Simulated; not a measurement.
# C3H5AlZn: results and run times by method

C3H5AlZn has 10 atoms, and is taken here as neutral and with spin multiplicity 1. A run at the r²SCAN-D4/def2-SVP level (116 basis functions) needed 4.5 s, on 2 threads of an Intel Xeon at 2.5 GHz (Skylake/Cascade Lake). Every run below took under ten seconds.

Neighbour distances include: Zn–C 2.15 Å, Al–C 2.10 to 2.27 Å, C–C 1.29 to 1.43 Å, Al–H 1.55 Å. Single points, run with an electronic-structure code. Each one ran with 2 threads of an Intel Xeon at 2.5 GHz (Skylake/Cascade Lake).

| Method | Basis | Energy (hartree) | HOMO–LUMO gap (eV) | Wall time | Notes |
| --- | --- | --- | --- | --- | --- |
| r²SCAN-D4 | def2-SVP (116 functions) | −2138.52207 | 2.48 | 4.5 s | no search from other starts |
| HF | STO-3G (47 functions) | −2111.23382 | – | 4.2 s |  |

No cost ratio is given, since the runs differ in settings.

The r²SCAN-D4/def2-SVP run was launched with `dft run input.yaml --threads 2 --pin off --max-ram 4350MiB --events-out events.jsonl --progress --plain --runs-dir runs`.

Times are wall-clock times, each measured once on a host shared with other jobs, which makes it rough. The times of the program are those of a development build of December 2026. Unless noted, its times include a search for a lower state from other starts. Results belong to these settings; their convergence is not shown here.
